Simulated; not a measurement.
# Timings for BeCu32O16: PBEsol and HSE06

The system is a supercell of composition BeCu32O16 with a charge of +1 per cell. A run at the HSE06 level (49 atoms, 1×1×1 shifted k mesh) finished in 31 s, on one NVIDIA GB200 GPU and 8 threads of an Arm Neoverse V2.

Cell: 49 atoms, edges of 8.445 Å, angles of 90°, 12.29 Å³ per atom. Single point with forces, populations and analysis of states, computed with an electronic-structure code. Settings: plane waves to 420 eV with PAW; a 1×1×1 shifted k mesh; spin-polarised; symmetry off. HSE06 took 31 s on one NVIDIA GB200 GPU and 8 threads of an Arm Neoverse V2. Result: gap 0.76 eV, largest force 0.449 eV/Å, net moment 1.00 μB.

At one k point in this cell, the results of HSE06 may be off.

Starting cell: 49 atoms, edges of 8.445 Å, angles of 90°, 12.29 Å³ per atom. Its atoms' positions may differ from those above. Relaxation of the atoms, run with an electronic-structure code. Further output: populations. Settings: plane waves to 420 eV with PAW; a 1×1×1 shifted k mesh; spin-polarised; symmetry off. PBEsol took 6.2 s on one NVIDIA GB200 GPU and 8 threads of an Arm Neoverse V2. Result: gap 0.08 eV, net moment 0.97 μB.

The HSE06 run was launched with `dft run in.yaml --threads 8 --pin off --max-ram 118750MiB --runs-dir r --events-out ev --progress --plain --backend cuda --devices 0, --max-vram 170GiB`.

Times are wall-clock times, each measured once on a host shared with other jobs, which makes it rough. Other jobs may have used the GPU too. The times of the program are those of a development build of December 2026. With spin, its times can include a search for a lower state. Gaps lie between the cell's highest filled and lowest empty level on the k mesh. The 1×1×1 mesh is coarse, and a denser one would cost more. Results belong to these settings; their convergence is not shown here.
